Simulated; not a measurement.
# CH4NO at 12 levels of theory: results, times and hardware

CH4NO has 7 atoms, and is taken here as neutral and with spin multiplicity 2. A run at the CCSD(T)/def2-TZVPP level (149 basis functions) needed 65 s, on 2 threads of an Arm Neoverse V2.

Neighbour distances: C–O 1.20 Å, N–H 1.03 Å, C–H 1.11 Å. No bond of normal length joins CH2O and NH2, which come within 2.25 Å. Single points, run with an electronic-structure code. Settings: unrestricted. Each one ran with 2 threads of an Arm Neoverse V2.

| Method | Basis | Energy (hartree) | Correlation energy (hartree) | Wall time | Notes |
| --- | --- | --- | --- | --- | --- |
| BLYP-D4 | def2-TZVPP (149 functions) | −170.42242 | – | 2.5 s |  |
| PBE-D4 | def2-TZVPP (149 functions) | −170.25807 | – | 1.7 s |  |
| B97M-V | def2-TZVPP (149 functions) | −170.42322 | – | 8.0 s |  |
| r²SCAN-D4 | def2-TZVPP (149 functions) | −170.36500 | – | 4.1 s |  |
| HF | STO-3G (19 functions) | −167.19593 | – | 0.10 s |  |
| B3LYP-D4 | def2-TZVPP (149 functions) | −170.46970 | – | 2.3 s |  |
| PBE0-D4 | def2-TZVPP (149 functions) | −170.26320 | – | 2.4 s |  |
| ωB97M-V | def2-TZVPP (149 functions) | −170.38902 | – | 7.0 s |  |
| PBE-QIDH | def2-TZVPP (149 functions) | −170.23495 | – | 4.4 s | 3 frozen orbitals |
| MP2 | def2-QZVPP (291 functions) | −170.14084 | −0.62273 | 15 s | 3 frozen orbitals |
| RPA@PBE | def2-TZVPP (149 functions) | −170.42954 | −0.95053 | 3.2 s | 3 frozen orbitals |
| CCSD(T) | def2-TZVPP (149 functions) | −170.13940 | −0.62937 | 65 s | 3 frozen orbitals |

No ratio to PBE-D4/def2-TZVPP is drawn for the higher levels, because of different settings or searches for a lower state. ⟨S²⟩ of the unrestricted determinant reaches 0.99, against 0.75 for a pure spin state.

The CCSD(T)/def2-TZVPP run was launched with `dft run in.yaml --threads 2 --pin off --events-out ev --progress --plain --max-ram 4352MiB`.

Times are wall-clock times, each measured once on a host shared with other jobs, which makes it rough. The times of the program are those of a development build of December 2026. Unless noted, its times include a search for a lower state from other starts. Results belong to these settings; their convergence is not shown here.
